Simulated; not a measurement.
# CuPH3F: results and run times by method

CuPH3F has 6 atoms, and is taken here with a charge of −1 and with spin multiplicity 2. A run at the CCSD(T)/def2-TZVPD level (158 basis functions) took 69 s, on 4 threads of an Arm Neoverse V2, building on an earlier run.

Neighbour distances: Cu–P 2.09 Å, Cu–F 1.75 Å, P–H 1.41 Å. Single points, computed with an electronic-structure code. Settings: def2-TZVPD (158 functions); unrestricted; no search from other starts; started from an earlier run. Each run used 4 threads of an Arm Neoverse V2.
- PBE-D4: 4.8 s; energy −2083.12333 hartree
- r²SCAN-D4: 30 s; energy −2083.53384 hartree
- PBE0-D4: 7.0 s; energy −2083.13570 hartree
- CCSD(T) (15 frozen orbitals): 69 s; energy −2081.78553 hartree, correlation energy −0.89793 hartree

No ratio to PBE-D4 is drawn for r²SCAN-D4, PBE0-D4 or CCSD(T), because of different settings or a start from an earlier run. The highest filled level lies above zero in at least one run, where the extra charge is then held only by the finite basis.

The CCSD(T) run was launched with `dft run in.yaml --threads 4 --pin off --events-out ev --progress --plain --max-ram 3916MiB`.

Times are wall-clock times, each measured once on a shared host, where other jobs can slow it. The times of the program are those of a development build of December 2026. The results hold for the settings shown, and need not be converged.
